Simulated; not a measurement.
# What revPBE and r²SCAN cost for Th2MnSi3

The system is a crystal of composition Th2MnSi3. A relaxation at fixed volume at the r²SCAN+rVV10 level (6 atoms, 8×8×8 k mesh) needed 4.5 min, on 8 threads of an Arm Neoverse V1, building on an earlier run. Every run below took under five minutes.

Starting cell: 6 atoms, space group Imm2, edges of 7.723 Å, angles of 149.8°, 148.1° and 44.5°, 20.33 Å³ per atom. Relaxations at fixed volume, computed with an electronic-structure code. Further output: populations. Settings: an 8×8×8 k mesh; spin-polarised; started from an earlier run. Each one ran with 8 threads of an Arm Neoverse V1.

| Method | Basis | Gap (eV) | Net moment (μB) | Wall time |
| --- | --- | --- | --- | --- |
| revPBE-D3(BJ) | PAW, 420 eV | none | 1.96 | 71 s |
| r²SCAN+rVV10 | PAW, 500 eV | none | 3.13 | 4.5 min |

No cost ratio is given, since the runs differ in settings.

The r²SCAN+rVV10 run was launched with `dft run input.yaml --threads 8 --pin off --max-ram 12288MiB --backend cpu --events-out ev --progress --plain --runs-dir out`.

Each time is the wall time of a single run on a shared host, where other jobs can slow it. The program was a development build of December 2026, and later builds may differ in speed. With spin, its times can include a search for a lower state. Results belong to these settings; their convergence is not shown here.
